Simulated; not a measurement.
# Timings for Si2H6SF: r²SCAN, CCSD(T) and more

Si2H6SF (SMILES [SiH3][F+][SiH2]S) has 10 atoms, and is taken here with a charge of +1 and with spin multiplicity 1. A run at the CCSD(T)/def2-SVP level (98 basis functions) needed 12 s, on 1 thread of an Intel Xeon Platinum 8488C (Sapphire Rapids). Every run below took under a minute.

Neighbour distances: Si–S 2.09 Å, Si–F 1.78 to 1.83 Å, S–H 1.35 Å, Si–H 1.47 Å. Single points, computed with an electronic-structure code. Hardware for each run: 1 thread of an Intel Xeon Platinum 8488C (Sapphire Rapids).

| Method | Basis | Energy (hartree) | Correlation energy (hartree) | HOMO–LUMO gap (eV) | Wall time | Notes |
| --- | --- | --- | --- | --- | --- | --- |
| PBE0 | def2-TZVPD (226 functions) | −1080.01489 | – | 6.67 | 14 s | also forces |
| MP2 | def2-TZVPP (241 functions) | −1078.90649 | −0.66473 | – | 12 s | 16 frozen orbitals |
| CCSD(T) | def2-SVP (98 functions) | −1078.34499 | −0.57864 | – | 12 s | 16 frozen orbitals |

No ratio to PBE0/def2-TZVPD is drawn for MP2/def2-TZVPP or CCSD(T)/def2-SVP, since the runs differ in settings.

Another geometry was used too. Neighbour distances: Si–S 2.10 Å, Si–F 1.74 to 2.10 Å, S–H 1.34 Å, Si–H 1.44 to 1.45 Å. Single point, run with an electronic-structure code. Settings: def2-SVP (98 functions); no search from other starts. r²SCAN-D4 took 2.6 s on 1 thread of an Intel Xeon Platinum 8488C (Sapphire Rapids). Result: energy −1079.89423 hartree.

The CCSD(T)/def2-SVP run was launched with `dft run input.yaml --threads 1 --pin off --max-ram 2610MiB --events-out events.jsonl --progress --plain --runs-dir runs`.

Each time is the wall time of a single run on a host shared with other jobs, which makes it rough. The program was a development build of December 2026, and later builds may differ in speed. Unless noted, its times include a search for a lower state from other starts. Results belong to these settings; their convergence is not shown here.
